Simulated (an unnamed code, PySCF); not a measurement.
# C3H5BrOSi: results and run times by method

C3H5BrOSi has 11 atoms, and is taken here as neutral and with spin multiplicity 1. A run at the CCSD(T)/def2-SVP level (131 basis functions) finished in 21 s in the unnamed code, on 4 threads of an Arm Neoverse V1.

Neighbour distances include: C–Br 1.93 Å, Si–O 1.75 Å, Si–C 1.84 to 2.17 Å, C–O 1.38 Å. NMR calculations, run with PySCF 2.14.0 (with in-house routines). Settings: pcSseg-1 (158 functions); density fitting.

| Method | Mean C shielding (ppm) | Mean H shielding (ppm) | HOMO–LUMO gap (eV) |
| --- | --- | --- | --- |
| KT3 | 83.7 | 26.48 | 4.33 |
| PBE | 75.0 | 26.22 | 4.34 |
| B3LYP | 71.8 | 26.55 | 6.07 |
| PBE0 | 77.9 | 26.38 | 6.52 |

Another geometry was used too. Neighbour distances include: C–Br 1.98 Å, Si–O 1.75 Å, Si–C 1.85 to 2.19 Å, C–O 1.39 Å. Single points, run with the unnamed code. Each run used 4 threads of an Arm Neoverse V1.

| Method | Basis | Energy (hartree) | Correlation energy (hartree) | Wall time | Notes |
| --- | --- | --- | --- | --- | --- |
| MP2 | def2-TZVPP (284 functions) | −3053.90932 | −1.10859 | 7.5 s | 18 frozen orbitals |
| CCSD(T) | def2-SVP (131 functions) | −3053.12801 | −0.97565 | 21 s | 18 frozen orbitals |

No cost ratio is given, since the runs differ in settings.

Another geometry was used too. Neighbour distances include: C–Br 1.97 Å, Si–O 1.71 Å, Si–C 1.88 to 2.23 Å, C–O 1.38 Å. Single point, computed with the unnamed code. Settings: def2-SVP (131 functions); no search from other starts. r²SCAN-D4 took 1.9 s on 4 threads of an Arm Neoverse V1. Result: energy −3055.48709 hartree.

The CCSD(T)/def2-SVP run was launched with `dft run input.yaml --threads 4 --pin off --max-ram 7830MiB --events-out events.jsonl --progress --plain --runs-dir runs`.

Each time is the wall time of a single run on a host shared with other jobs, which makes it rough. The times of the unnamed code are those of a development build of December 2026. Unless noted, its times include a search for a lower state from other starts. The results hold for the settings shown, and need not be converged.
